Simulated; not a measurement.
# C4H7Br: results and run times by method

C4H7Br (SMILES CC=CCBr) has 12 atoms, and is taken here as neutral and with spin multiplicity 1. A run at the r²SCAN-D4/def2-SVP level (123 basis functions) took 3.9 s, on 2 threads of an Intel Xeon at 2.5 GHz (Skylake/Cascade Lake). Every run below took under ten seconds.

Neighbour distances: C–Br 1.98 Å, C–C 1.32 to 1.49 Å, C–H 1.08 to 1.09 Å. Single points, run with an electronic-structure code. Hardware for each run: 2 threads of an Intel Xeon at 2.5 GHz (Skylake/Cascade Lake).

| Method | Basis | Energy (hartree) | Wall time | Notes |
| --- | --- | --- | --- | --- |
| r²SCAN-D4 | def2-SVP (123 functions) | −2730.24168 | 3.9 s | no search from other starts |
| HF | STO-3G (45 functions) | −2698.33181 | 0.64 s |  |

No cost ratio is given, since the runs differ in settings.

The r²SCAN-D4/def2-SVP run was launched with `dft run input.yaml --threads 2 --pin off --max-ram 4350MiB --events-out events.jsonl --progress --plain --runs-dir runs`.

Times are wall-clock times, each measured once on a shared host, where other jobs can slow it. The program was a development build of December 2026, and later builds may differ in speed. Unless noted, its times include a search for a lower state from other starts. Results belong to these settings; their convergence is not shown here.
